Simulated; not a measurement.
How long does r²SCAN take for SiF5?

The system is a crystal of composition SiF5. A run at the r²SCAN level (12 atoms, 6×6×4 k mesh) finished in 16 s, on 1 thread of an AMD EPYC 9R45 (Zen 5). Every run below took under a minute.

Cell: 12 atoms, space group P6_3/mmc, edges of 6.024, 6.024 and 7.357 Å, angles of 90°, 90° and 120°, 19.27 Å³ per atom. Single points with forces and stress, computed with an electronic-structure code. Settings: a 6×6×4 k mesh; no spin polarisation. Each run used 1 thread of an AMD EPYC 9R45 (Zen 5).

Method  Basis        Gap (eV)  Pressure (GPa)  Largest force (eV/Å)  Wall time  Notes
PBE     PAW, 420 eV  none      0.0             0.002                 34 s       also bands on a path, DOS, populations and fields on a grid
r²SCAN  PAW, 500 eV  none      −2.6            0.622                 16 s

No cost ratio is given, since the runs differ in settings.

The r²SCAN run was launched with:
    dft run input.yaml --threads 1 --pin off --max-ram 2560MiB --backend cpu --events-out ev --progress --plain --runs-dir out

Times are wall-clock times, each measured once on a host shared with other jobs, which makes it rough. The program was a development build of December 2026, and later builds may differ in speed. The results hold for the settings shown, and need not be converged.
